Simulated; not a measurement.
# CH3OSe: results and run times by method

CH3OSe (SMILES [OH2+]C=[Se]) has 6 atoms, and is taken here with a charge of +1 and with spin multiplicity 1. A run at the CCSD(T)/def2-TZVPP level (152 basis functions) took 32 s, on 2 threads of an Arm Neoverse V1. Every run below took under a minute.

Neighbour distances: C–Se 1.70 Å, C–O 1.51 Å, O–H 0.98 Å, C–H 1.09 Å. Single points, run with an electronic-structure code. Settings: def2-TZVPP (152 functions). Each run used 2 threads of an Arm Neoverse V1.

| Method | Energy (hartree) | Correlation energy (hartree) | HOMO–LUMO gap (eV) | Wall time | Notes |
| --- | --- | --- | --- | --- | --- |
| PBE-D4 | −2515.89750 | – | – | 1.5 s |  |
| r²SCAN-D4 | −2516.30765 | – | – | 2.9 s |  |
| B3LYP-D4 | −2516.42099 | – | – | 2.2 s |  |
| PBE0-D4 | −2515.96837 | – | 4.51 | 2.1 s |  |
| ωB97M-V | −2516.20085 | – | – | 6.5 s |  |
| CCSD(T) | −2514.73532 | −0.71274 | – | 32 s | 11 frozen orbitals |

With matching settings and hardware, r²SCAN-D4 took about 1.9 times as long as PBE-D4, ωB97M-V about 4.3 times and CCSD(T) about 21 times.

The CCSD(T) run was launched with `dft run in.yaml --threads 2 --pin off --events-out ev --progress --plain --max-ram 4352MiB`.

Times are wall-clock times, each measured once on a host shared with other jobs, which makes it rough. The times of the program are those of a development build of December 2026. Unless noted, its times include a search for a lower state from other starts. The results hold for the settings shown, and need not be converged.
